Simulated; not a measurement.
# The cost of calculations on EuLaAg2

The system is a crystal of composition EuLaAg2. A relaxation of cell and atoms at the r²SCAN level (4 atoms, 10×10×10 k mesh) needed 6.9 min, on 1 thread of an Intel Xeon Platinum 8175M (Skylake). Every run below took under ten minutes.

Starting cell: 4 atoms, space group Fm-3m, edges of 5.424 Å, angles of 60°, 28.21 Å³ per atom. Relaxations of cell and atoms, run with an electronic-structure code. Further output: populations. Settings: a 10×10×10 k mesh; spin-polarised.
- PBE (plane waves to 420 eV with PAW): 2.3 min on 1 thread of an Arm Neoverse V1; relaxed volume 27.70 Å³/atom, no gap, net moment 7.16 μB
- r²SCAN (plane waves to 500 eV with PAW): 6.9 min on 1 thread of an Intel Xeon Platinum 8175M (Skylake); relaxed volume 27.31 Å³/atom, no gap, net moment 7.31 μB

No ratio is drawn from the two times, since the runs differ in hardware and settings.

The r²SCAN run was launched with `dft run input.yaml --threads 1 --pin off --max-ram 2560MiB --backend cpu --events-out ev --progress --plain --runs-dir out`.

Times are wall-clock times, each measured once on a shared host, where other jobs can slow it. The times of the program are those of a development build of December 2026. With spin, its times can include a search for a lower state. Some runs may not have reached the lowest state. The results hold for the settings shown, and need not be converged.
